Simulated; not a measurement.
# As7: results and run times by method

As7 has 7 atoms, and is taken here with a charge of −3 and with spin multiplicity 1. A run at the RPA@PBE/def2-SVPD level (266 basis functions) finished in 22 s, on 4 threads of an Intel Xeon at 2.7 GHz, building on an earlier run. Every run below took under a minute.

Neighbour distances: As–As 2.36 to 2.58 Å. Single points, computed with an electronic-structure code. Settings: no search from other starts. Each one ran with 4 threads of an Intel Xeon at 2.7 GHz.

| Method | Basis | Energy (hartree) | Correlation energy (hartree) | HOMO–LUMO gap (eV) | Wall time | Notes |
| --- | --- | --- | --- | --- | --- | --- |
| PBE-D4 | def2-SVPD (266 functions) | −15646.91447 | – | 2.13 | 6.5 s | started from an earlier run |
| r²SCAN-D4 | def2-SVP (224 functions) | −15649.14970 | – | 2.81 | 14 s | started from an earlier run; also forces |
| HF | 6-31G (189 functions) | −15636.80288 | – | 7.99 | 9.5 s |  |
| B3LYP-D4 | 6-31G (189 functions) | −15648.90159 | – | 3.37 | 12 s |  |
| PBE0-D4 | def2-SVPD (266 functions) | −15647.34026 | – | 3.50 | 19 s | started from an earlier run |
| MP2 | def2-SVPD (266 functions) | −15639.05695 | −1.72837 | – | 27 s | 63 frozen orbitals; started from an earlier run |
| RPA@PBE | def2-SVPD (266 functions) | −15639.58934 | −2.38535 | – | 22 s | 63 frozen orbitals; started from an earlier run |

On like hardware and at like settings, B3LYP-D4/6-31G took about 1.2 times as long as HF/6-31G. No ratio to HF/6-31G is drawn for PBE0-D4/def2-SVPD, MP2/def2-SVPD or RPA@PBE/def2-SVPD, since the runs differ in settings. The highest filled level lies above zero in at least one run, where the extra charge is then held only by the finite basis.

The RPA@PBE/def2-SVPD run was launched with `dft run in.yaml --threads 4 --pin off --events-out ev --progress --plain --max-ram 4787MiB`.

Times are wall-clock times, each measured once on a host shared with other jobs, which makes it rough. The times of the program are those of a development build of December 2026. The results hold for the settings shown, and need not be converged.
